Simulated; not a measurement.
# Timings for C3H9NSn: wPBEh and r²SCAN

C3H9NSn (SMILES C[CH](C)[Sn][NH2]) has 14 atoms, and is taken here as neutral and with spin multiplicity 3, which need not be its ground state. A run at the r²SCAN-D4/def2-SVP level (127 basis functions) needed 5.1 s, on 2 threads of an Arm Neoverse V2. Every run below took under a minute.

Neighbour distances include: Sn–N 2.02 Å, Sn–C 2.31 Å, C–C 1.53 Å, N–H 1.01 Å. Single point, run with an electronic-structure code. Settings: def2-SVP (127 functions); unrestricted; no search from other starts; core potential. r²SCAN-D4 took 5.1 s on 2 threads of an Arm Neoverse V2. Result: energy −388.54512 hartree.

Another geometry was used too. Neighbour distances include: Sn–N 2.01 Å, Sn–C 2.22 Å, C–C 1.52 Å, N–H 1.01 Å. Single point with forces, run with an electronic-structure code. Settings: def2-TZVP (228 functions); unrestricted; core potential. wPBEh took 11 s on 4 threads of an Arm Neoverse V2. Result: energy −388.58698 hartree, dipole 1.60 D.

The r²SCAN-D4/def2-SVP run was launched with `dft run input.yaml --threads 2 --pin off --max-ram 6090MiB --events-out events.jsonl --progress --plain --runs-dir runs`.

Each time is the wall time of a single run on a shared host, where other jobs can slow it. The program was a development build of December 2026, and later builds may differ in speed. Unless noted, its times include a search for a lower state from other starts. The results hold for the settings shown, and need not be converged.
